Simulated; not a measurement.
# Timings for Mo17AlHS36: PBE, HSE06 and more

The system is a supercell of composition Mo17AlHS36 with a charge of +1 per cell. A run at the HSE06 level (55 atoms, 1×1×1 shifted k mesh) needed 59 s, on one NVIDIA H100 GPU and 2 threads of an AMD EPYC 7R13 (Zen 3), building on an earlier run. Every run below took under five minutes.

Cell: 55 atoms, edges of 9.367, 9.367 and 12.083 Å, angles of 90°, 90° and 120°, 16.69 Å³ per atom. Single points with forces, computed with an electronic-structure code. Settings: a 1×1×1 shifted k mesh; spin-polarised; total moment held. Hardware for each run: one NVIDIA H100 GPU and 2 threads of an AMD EPYC 7R13 (Zen 3).
- PBE (plane waves to 550 eV with PAW (an earlier set)): 3.5 s; gap 0.22 eV, largest force 0.018 eV/Å, net moment 1.00 μB
- r²SCAN (plane waves to 500 eV with PAW (an earlier set)): 6.9 s; gap 0.35 eV, largest force 0.321 eV/Å, net moment 1.00 μB
- HSE06 (plane waves to 420 eV with PAW (an earlier set); started from an earlier run; also populations, field gradients and analysis of states): 59 s; largest force 0.594 eV/Å

No ratio to PBE is drawn for r²SCAN or HSE06, since the runs differ in settings. At one k point in this cell, the results of HSE06 may be off.

Times are wall-clock times, each measured once on a shared host, where other jobs can slow it. Other jobs may have used the GPU too. The times of the program are those of a development build of December 2026. With spin, its times can include a search for a lower state. Gaps lie between the cell's highest filled and lowest empty level on the k mesh. The 1×1×1 mesh is coarse, and a denser one would cost more. Results belong to these settings; their convergence is not shown here.
